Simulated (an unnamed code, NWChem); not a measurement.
Timings for CrF2: PBE, CCSD(T) and more

CrF2 has 3 atoms, and is taken here as neutral and with spin multiplicity 5, which need not be its ground state. A run at the CCSD(T)/def2-TZVPP level (126 basis functions) finished in 16 s in the unnamed code, on 2 threads of an Arm Neoverse V2, building on an earlier run.

Neighbour distances: Cr–F 1.78 Å. Single points, run with the unnamed code. Settings: unrestricted; no search from other starts; started from an earlier run. Hardware for each run: 2 threads of an Arm Neoverse V2.

Method     Basis                       Energy (hartree)  Correlation energy (hartree)  Dipole (D)  Wall time  Notes
BLYP-D4    def2-TZVP (107 functions)   −1244.37399       –                             –           1.8 s
PBE-D4     def2-TZVP (107 functions)   −1243.91997       –                             –           1.6 s
B97M-V     def2-TZVP (107 functions)   −1244.00923       –                             –           7.0 s
r²SCAN-D4  def2-TZVP (107 functions)   −1244.23284       –                             2.57        3.8 s      also forces
HF         def2-TZVP (107 functions)   −1242.39119       –                             –           1.4 s
B3LYP-D4   def2-TZVP (107 functions)   −1244.35719       –                             –           4.8 s
HSE06-D4   def2-TZVP (107 functions)   −1243.91347       –                             –           2.9 s
ωB97M-V    def2-TZVP (107 functions)   −1244.21113       –                             –           19 s
B2PLYP     def2-TZVP (107 functions)   −1244.02895       –                             –           4.3 s      7 frozen orbitals
MP2        def2-TZVP (107 functions)   −1243.23832       −0.84712                      –           1.2 s      7 frozen orbitals
RPA@PBE    def2-TZVP (107 functions)   −1243.60661       −1.32119                      –           2.5 s      7 frozen orbitals
CCSD(T)    def2-TZVPP (126 functions)  −1243.35956       −0.96298                      –           16 s       7 frozen orbitals

No ratio to PBE-D4/def2-TZVP is drawn for the higher levels, because of different settings or a start from an earlier run.

Another geometry was used too. Neighbour distances: Cr–F 1.71 Å. Single points, run with NWChem 7.3.0. Settings: unrestricted. Each run used 1 thread of an AMD EPYC 9R45 (Zen 5).

Method  Basis                    Energy (hartree)  Notes
PBE     def2-SVP (59 functions)  −1243.50302       also forces
HF      def2-SVP (59 functions)  −1241.97631       also forces
PBE0    def2-SVP (59 functions)  −1243.51651       also forces
B2PLYP  pcseg-1 (59 functions)   −1243.67634       7 frozen orbitals

The CCSD(T)/def2-TZVPP run was launched with:
    dft run in.yaml --threads 2 --pin off --events-out ev --progress --plain --max-ram 4352MiB

Each time is the wall time of a single run on a host shared with other jobs, which makes it rough. The unnamed code was a development build of December 2026, and later builds may differ in speed. The results hold for the settings shown, and need not be converged.
